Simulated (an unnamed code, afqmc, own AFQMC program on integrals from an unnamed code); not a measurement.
# Timings for CHSi: PBE, CCSDTQ and more

CHSi has 3 atoms, and is taken here as neutral and with spin multiplicity 2. A run at the CCSDTQ/cc-pVDZ level (37 basis functions) needed 44 s in the unnamed code, on one NVIDIA H100 GPU and 2 threads of an AMD EPYC 7R13 (Zen 3).

Neighbour distances: Si–C 1.89 Å, C–H 1.10 Å. Single points, computed with the unnamed code.

| Method | Basis | Energy (hartree) | Correlation energy (hartree) | Wall time | Hardware | Notes |
| --- | --- | --- | --- | --- | --- | --- |
| PBE | cc-pVTZ (78 functions) | −327.84919 | – | 11 s | 1 thread, AMD EPYC 7R13 (Zen 3) | unrestricted |
| revPBE | cc-pVTZ (78 functions) | −327.98458 | – | 8.5 s | 1 thread, AMD EPYC 7R13 (Zen 3) | unrestricted |
| r²SCAN | cc-pVTZ (78 functions) | −327.99482 | – | 12 s | 1 thread, AMD EPYC 7R13 (Zen 3) | unrestricted |
| HF | cc-pVTZ (78 functions) | −327.26699 | – | 3.5 s | 1 thread, AMD EPYC 7R13 (Zen 3) | unrestricted |
| B3LYP | cc-pVTZ (78 functions) | −328.06920 | – | 9.0 s | 1 thread, AMD EPYC 7R13 (Zen 3) | unrestricted |
| PBE0 | cc-pVTZ (78 functions) | −327.87106 | – | 3.2 s | 1 thread, AMD EPYC 7R13 (Zen 3) | unrestricted |
| ωB97M-V | cc-pVTZ (78 functions) | −328.00906 | – | 17 s | 1 thread, AMD EPYC 7R13 (Zen 3) | unrestricted |
| B2PLYP | cc-pVTZ (78 functions) | −327.88707 | – | 7.5 s | 1 thread, AMD EPYC 7R13 (Zen 3) | 6 frozen orbitals; unrestricted |
| MP2 | 6-31G (24 functions) | −327.28343 | −0.08387 | 0.45 s | 1 thread, Intel Xeon 6975P-C (Granite Rapids) | 6 frozen orbitals; unrestricted |
| RPA@PBE | cc-pVTZ (78 functions) | −327.65210 | −0.43552 | 19 s | 1 thread, AMD EPYC 7R13 (Zen 3) | 6 frozen orbitals; unrestricted |
| SC-NEVPT2(5,4) | def2-SVP (37 functions) | −327.28346 | – | 1.0 s | 1 thread, Intel Xeon 6975P-C (Granite Rapids) | frozen core; restricted open-shell |
| CCSD(T) | 6-31G (24 functions) | −327.32982 | −0.13026 | 2.1 s | 1 thread, Intel Xeon 6975P-C (Granite Rapids) | 6 frozen orbitals; unrestricted; also forces |
| CCSDT(Q) | cc-pVTZ (78 functions) | −327.52051 | −0.28566 | 20 s | 1 × NVIDIA H100 + 2 threads, AMD EPYC 7R13 (Zen 3) | 6 frozen orbitals; restricted open-shell |
| CCSDTQ | cc-pVDZ (37 functions) | −327.46136 | −0.24561 | 44 s | 1 × NVIDIA H100 + 2 threads, AMD EPYC 7R13 (Zen 3) | 6 frozen orbitals; restricted open-shell |
| full CI | 6-31G (24 functions) | −327.33325 | – | 1.9 min | 1 thread, Intel Xeon 6975P-C (Granite Rapids) | 6 frozen orbitals; restricted open-shell |

No ratio to PBE/cc-pVTZ is drawn for the higher levels, because of different hardware or settings or searches for a lower state. ⟨S²⟩ of the unrestricted determinant reaches 1.59, against 0.75 for a pure spin state. MP2/6-31G gives 64 % of the correlation energy of CCSD(T)/6-31G. The T1 diagnostic reaches 0.098, so coupled cluster is less dependable here than usual.

Another geometry was used too. Neighbour distances: Si–C 1.68 Å, C–H 1.08 Å. Single points, run with afqmc (an in-house AFQMC program). Settings: unrestricted; 9 correlated electrons; integrals made beforehand.

| Method | Basis | Energy (hartree) | Hardware | Notes |
| --- | --- | --- | --- | --- |
| AFQMC/HF | 6-31G (24 functions) | −327.34149 | 1 thread, AMD EPYC 9R45 (Zen 5) | phaseless, with the HF trial state; statistical error 1.07 millihartree |
| AFQMC/HF | cc-pVTZ (78 functions) | −327.54004 | 1 × NVIDIA H100 + 2 threads, AMD EPYC 7R13 (Zen 3) | phaseless, with the HF trial state; statistical error 0.88 millihartree |

Neighbour distances at the start: Si–C 1.68 Å, C–H 1.08 Å. Geometry optimisations, run with the unnamed code. Settings: def2-TZVPP (87 functions); unrestricted.

| Method | Energy (hartree) | Correlation energy (hartree) | Dipole (D) | Wall time | Hardware | Notes |
| --- | --- | --- | --- | --- | --- | --- |
| PBE-D4 | −327.87326 | – | 0.20 | 8.9 s | 2 threads, Intel Xeon Platinum 8375C (Ice Lake) |  |
| r²SCAN-D4 | −328.01920 | – | 0.25 | 14 s | 2 threads, Intel Xeon Platinum 8375C (Ice Lake) |  |
| B3LYP-D4 | −328.09762 | – | 0.05 | 7.9 s | 2 threads, Intel Xeon Platinum 8375C (Ice Lake) |  |
| B2PLYP | −327.91774 | – | – | 13 s | 2 threads, Intel Xeon Platinum 8375C (Ice Lake) | 6 frozen orbitals |
| MP2 | −327.48872 | −0.21525 | – | 56 s | 1 thread, Intel Xeon at 2.5 GHz (Skylake/Cascade Lake) | 6 frozen orbitals |

No ratio to PBE-D4 is drawn for the higher levels, because of different hardware or settings or possibly different numbers of steps.

Neighbour distances: Si–C 1.68 Å, C–H 1.08 Å. The geometry need not be a minimum. Single points, run with the unnamed code.

| Method | Basis | Energy (hartree) | Correlation energy (hartree) | Wall time | Hardware | Notes |
| --- | --- | --- | --- | --- | --- | --- |
| PBE | cc-pVDZ (37 functions) | −327.84864 | – | 3.6 s | 1 thread, Arm Neoverse V1 | unrestricted |
| CCSD(T) | def2-TZVPP (87 functions) | −327.53731 | −0.26021 | 12 s | 1 × NVIDIA H100 + 1 thread, AMD EPYC 7R13 (Zen 3) | 6 frozen orbitals; unrestricted |
| full CI | 6-31G (24 functions) | −327.34059 | – | 9.0 s | 1 × NVIDIA H100 + 1 thread, AMD EPYC 7R13 (Zen 3) | 6 frozen orbitals; restricted open-shell |

No ratio to PBE/cc-pVDZ is drawn for CCSD(T)/def2-TZVPP or full CI/6-31G, since the runs differ in hardware and settings. ⟨S²⟩ of the unrestricted determinant reaches 1.07, against 0.75 for a pure spin state. The T1 diagnostic reaches 0.070, so coupled cluster is less dependable here than usual.

The CCSDTQ/cc-pVDZ run was launched with `dft run in.yaml --threads 2 --pin off --events-out ev --progress --plain --max-ram 23808MiB --backend cuda --devices 0, --max-vram 18GiB`.

Each time is the wall time of a single run on a shared host, where other jobs can slow it. Other jobs may have used the GPU too. The unnamed code was a development build of December 2026, and later builds may differ in speed. Unless noted, its times include a search for a lower state from other starts. Results belong to these settings; their convergence is not shown here.
